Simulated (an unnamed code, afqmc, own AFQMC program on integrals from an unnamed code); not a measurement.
How long does CCSDT(Q) take for Si2H2?

Si2H2 has 4 atoms, and is taken here as neutral and with spin multiplicity 1. A run at the CCSDT(Q)/cc-pVTZ level (96 basis functions) took 6.0 s in the unnamed code, on one NVIDIA H100 GPU and 2 threads of an AMD EPYC 7R13 (Zen 3).

Neighbour distances: Si–Si 2.19 Å, Si–H 1.49 Å. Single points, computed with the unnamed code.

Method     Basis                       Energy (hartree)  Correlation energy (hartree)  Dipole (D)  Wall time  Hardware                                            Notes
PBE        cc-pVTZ (96 functions)      −579.79854        –                             –           10 s       1 thread, AMD EPYC 7R13 (Zen 3)                     unrestricted
r²SCAN     cc-pVTZ (96 functions)      −580.03988        –                             0.68        21 s       1 thread, AMD EPYC 7R13 (Zen 3)                     unrestricted; also forces
HF         cc-pVTZ (96 functions)      −578.94796        –                             –           15 s       1 thread, AMD EPYC 7R13 (Zen 3)                     unrestricted
B3LYP      cc-pVTZ (96 functions)      −580.14008        –                             –           10 s       1 thread, AMD EPYC 7R13 (Zen 3)                     unrestricted
CAM-B3LYP  cc-pVTZ (96 functions)      −580.09956        –                             –           9.5 s      1 thread, AMD EPYC 7R13 (Zen 3)                     unrestricted
PBE0       cc-pVTZ (96 functions)      −579.84975        –                             0.45        9.5 s      1 thread, AMD EPYC 7R13 (Zen 3)                     unrestricted; also forces
B2PLYP     cc-pVTZ (96 functions)      −579.85277        –                             –           12 s       1 thread, AMD EPYC 7R13 (Zen 3)                     10 frozen orbitals; unrestricted
RPA@PBE    cc-pVTZ (96 functions)      −579.34070        −0.42304                      –           14 s       1 thread, AMD EPYC 7R13 (Zen 3)                     10 frozen orbitals; unrestricted
CCSD(T)    cc-pVTZ (96 functions)      −579.20246        −0.26095                      –           8.5 s      1 thread, AMD EPYC 7R13 (Zen 3)                     10 frozen orbitals; also forces
CCSD(T)    def2-QZVPP (200 functions)  −579.22391        −0.27383                      –           4.8 s      1 × NVIDIA H100 + 2 threads, AMD EPYC 7R13 (Zen 3)  10 frozen orbitals
CCSDT(Q)   cc-pVTZ (96 functions)      −579.20511        −0.26360                      –           6.0 s      1 × NVIDIA H100 + 2 threads, AMD EPYC 7R13 (Zen 3)  10 frozen orbitals
CCSDTQ     6-31G (30 functions)        −578.96594        −0.13195                      –           13 s       1 thread, AMD EPYC 7R13 (Zen 3)                     10 frozen orbitals
full CI    6-31G (30 functions)        −578.96598        –                             –           17 s       1 × NVIDIA H100 + 2 threads, AMD EPYC 7R13 (Zen 3)  10 frozen orbitals

No ratio to PBE/cc-pVTZ is drawn for the higher levels, because of different hardware or settings or searches for a lower state. ⟨S²⟩ of the unrestricted determinant reaches 0.83, against 0.00 for a pure spin state. CCSDT(Q)/cc-pVTZ lies 2.65 millihartree below CCSD(T)/cc-pVTZ.

The geometry is the same as above. Single point, run with afqmc (an in-house AFQMC program). Settings: cc-pVDZ (46 functions); unrestricted; 10 correlated electrons; integrals made beforehand; AFQMC/HF (phaseless, with the HF trial state; statistical error 2.38 millihartree) on 1 thread of an Intel Xeon 6975P-C (Granite Rapids). Result: energy −579.14078 hartree.

The CCSDT(Q)/cc-pVTZ run was launched with:
    dft run in.yaml --threads 2 --pin off --events-out ev --progress --plain --max-ram 24576MiB --backend cuda --devices 0, --max-vram 18GiB

Times are wall-clock times, each measured once on a shared host, where other jobs can slow it. Other jobs may have used the GPU too. The times of the unnamed code are those of a development build of December 2026. Unless noted, its times include a search for a lower state from other starts. The results hold for the settings shown, and need not be converged.
